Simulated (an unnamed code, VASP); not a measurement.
# The cost of calculations on Cu19Sb

The system is a slab of composition Cu19Sb. A relaxation of the atoms at the r²SCAN+rVV10 level (20 atoms, 6×6×1 k mesh) finished in 3.4 min in the unnamed code, on 4 threads of an Intel Xeon 6975P-C (Granite Rapids).

Starting cell: 20 atoms, edges of 5.040, 5.040 and 20.230 Å, angles of 90°, 90° and 120°. Relaxation of the atoms, run with the unnamed code. Settings: plane waves to 500 eV with PAW (an earlier set); a 6×6×1 k mesh; no spin polarisation. r²SCAN+rVV10 took 3.4 min on 4 threads of an Intel Xeon 6975P-C (Granite Rapids). Result: no gap.

Another structure of this composition, at the start: 20 atoms, edges of 4.975, 4.975 and 20.124 Å, angles of 90°, 90° and 120°. Relaxation of the atoms, computed with VASP 6.6.1. Settings: plane waves to 520 eV with PAW (Cu, Sb); a 6×6×1 k mesh; no spin polarisation; LDA. Result: no gap.

The r²SCAN+rVV10 run was launched with `dft run input.yaml --threads 4 --pin off --max-ram 10240MiB --backend cpu --events-out ev --progress --plain --runs-dir out`.

Each time is the wall time of a single run on a shared host, where other jobs can slow it. The times of the unnamed code are those of a development build of December 2026. The results hold for the settings shown, and need not be converged.
